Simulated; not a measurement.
Timings for Ti3As: PBE and r²SCAN

The system is a crystal of composition Ti3As. A relaxation of cell and atoms at the r²SCAN level (4 atoms, 4×4×4 k mesh) needed 22 s, on 1 thread of a virtual AMD Turin (Zen 5). Every run below took under a minute.

Starting cell: 4 atoms, space group Pm-3m, edges of 4.145 Å, angles of 90°, 17.81 Å³ per atom. Relaxations of cell and atoms, computed with an electronic-structure code. Settings: a 4×4×4 k mesh; no spin polarisation.

Method  Basis        Relaxed volume (Å³/atom)  Gap (eV)  Wall time  Hardware
PBE     PAW, 420 eV  27.36                     none      22 s       1 thread, Arm Neoverse V1
r²SCAN  PAW, 500 eV  26.97                     none      22 s       1 thread, virtual AMD Turin (Zen 5)

No cost ratio is given, since the runs differ in hardware and settings.

The r²SCAN run was launched with:
    dft run input.yaml --threads 1 --pin off --max-ram 3072MiB --backend cpu --events-out ev --progress --plain --runs-dir out

Each time is the wall time of a single run on a shared host, where other jobs can slow it. The program was a development build of December 2026, and later builds may differ in speed. Results belong to these settings; their convergence is not shown here.
